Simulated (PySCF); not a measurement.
# C4H7FSe: results and run times by method

C4H7FSe (SMILES CC(=CF)C[SeH]) has 13 atoms, and is taken here as neutral and with spin multiplicity 1. A TDDFT calculation at the B3LYP/def2-SVPD level (200 basis functions) took 55 s in PySCF, on 1 thread of an Arm Neoverse N1.

Neighbour distances include: C–Se 2.00 Å, C–F 1.34 Å, C–C 1.33 to 1.49 Å, Se–H 1.45 Å. NMR calculation with field gradients and fields on a grid, computed with PySCF 2.14.0 (with in-house routines). Settings: pcSseg-1 (161 functions); density fitting. PBE0 took 43 s on 1 thread of an Arm Neoverse N1. Result: mean C shielding 104.5 ppm, mean H shielding 28.74 ppm, HOMO–LUMO gap 6.26 eV.

Another geometry was used too. Neighbour distances include: C–Se 1.99 Å, C–F 1.38 Å, C–C 1.33 to 1.49 Å, Se–H 1.49 Å. TDDFT calculation with polarisability and fields on a grid, run with PySCF 2.14.0 (with in-house routines). Settings: def2-SVPD (200 functions); density fitting. B3LYP (5 singlets and 2 triplets) took 55 s on 1 thread of an Arm Neoverse N1. Result: lowest singlet excitation 4.54 eV, HOMO–LUMO gap 5.59 eV.

Each time is the wall time of a single run on a shared host, where other jobs can slow it. The results hold for the settings shown, and need not be converged.
